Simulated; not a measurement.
# The cost of calculations on CH5BrGe

CH5BrGe has 8 atoms, and is taken here as neutral and with spin multiplicity 3, which need not be its ground state. A run at the PBE0-D4/def2-TZVP level (157 basis functions) needed 31 s, on 4 threads of an Arm Neoverse V2.

Neighbour distances: Ge–Br 2.32 Å, Ge–C 1.94 Å, Ge–H 1.54 Å, C–H 1.10 Å. Single points, run with an electronic-structure code. Settings: def2-TZVP (157 functions); unrestricted; no search from other starts. Each run used 4 threads of an Arm Neoverse V2.

| Method | Energy (hartree) | Wall time | Notes |
| --- | --- | --- | --- |
| PBE-D4 | −4691.36204 | 4.5 s | started from an earlier run |
| r²SCAN-D4 | −4692.06742 | 12 s | started from an earlier run |
| PBE0-D4 | −4691.50653 | 31 s |  |

No ratio to PBE-D4 is drawn for r²SCAN-D4 or PBE0-D4, because of different settings or a start from an earlier run.

The PBE0-D4 run was launched with `dft run in.yaml --threads 4 --pin off --events-out ev --progress --plain --max-ram 3916MiB`.

Each time is the wall time of a single run on a shared host, where other jobs can slow it. The times of the program are those of a development build of December 2026. Results belong to these settings; their convergence is not shown here.
